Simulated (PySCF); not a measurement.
# C8H7PS: results and run times by method

C8H7PS (SMILES C#Cc1pcccc1SC) has 17 atoms, and is taken here as neutral and with spin multiplicity 1. An NMR calculation at the PBE0/pcSseg-1 level (219 basis functions) took 37 s in PySCF, on 1 thread of an Arm Neoverse V2. Every run below took under a minute.

Neighbour distances: C–S 1.78 to 1.81 Å, C–P 1.73 to 1.76 Å, C–C 1.21 to 1.42 Å, C–H 1.07 to 1.10 Å. NMR calculations, run with PySCF 2.14.0 (with in-house routines). Settings: pcSseg-1 (219 functions); density fitting. Each one ran with 1 thread of an Arm Neoverse V2.
- PBE0 (continuum solvent, water): 37 s; mean C shielding 61.8 ppm, mean H shielding 25.76 ppm, HOMO–LUMO gap 4.63 eV
- ωB97X-D: 49 s; mean C shielding 61.6 ppm, mean H shielding 26.19 ppm, HOMO–LUMO gap 8.00 eV

No cost ratio is given, since the runs differ in settings.

Each time is the wall time of a single run on a host shared with other jobs, which makes it rough. The results hold for the settings shown, and need not be converged.
